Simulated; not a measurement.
# How long does B2PLYP take for C4O4W?

C4O4W has 9 atoms, and is taken here with a charge of +2 and with spin multiplicity 1. A run at the B2PLYP/def2-TZVPP level took 23 s, on 4 threads of an AMD EPYC 7R43 (Zen 3).

Neighbour distances: W–C 2.15 Å, C–O 1.12 Å. Single points, computed with an electronic-structure code. Settings: def2-TZVPP; core potential. Hardware for each run: 4 threads of an AMD EPYC 7R43 (Zen 3).

| Method | Energy (hartree) | Wall time | Notes |
| --- | --- | --- | --- |
| LDA | −516.16857 | 14 s |  |
| PBE-D4 | −519.37306 | 23 s |  |
| r²SCAN-D4 | −519.61270 | 40 s |  |
| B3LYP-D4 | −519.84165 | 8.1 s |  |
| PBE0-D4 | −519.29951 | 8.4 s |  |
| ωB97M-V | −519.63036 | 42 s |  |
| B2PLYP | −519.40156 | 23 s | 8 frozen orbitals |

On like hardware and at like settings, r²SCAN-D4 took about 1.7 times as long as PBE-D4, ωB97M-V about 1.8 times and B2PLYP about as long.

The B2PLYP run was launched with `dft run input.yaml --threads 4 --pin off --max-ram 10240MiB --backend cpu --events-out ev --progress --plain --runs-dir out`.

Each time is the wall time of a single run on a host shared with other jobs, which makes it rough. The times of the program are those of a development build of December 2026. Unless noted, its times include a search for a lower state from other starts. Results belong to these settings; their convergence is not shown here.
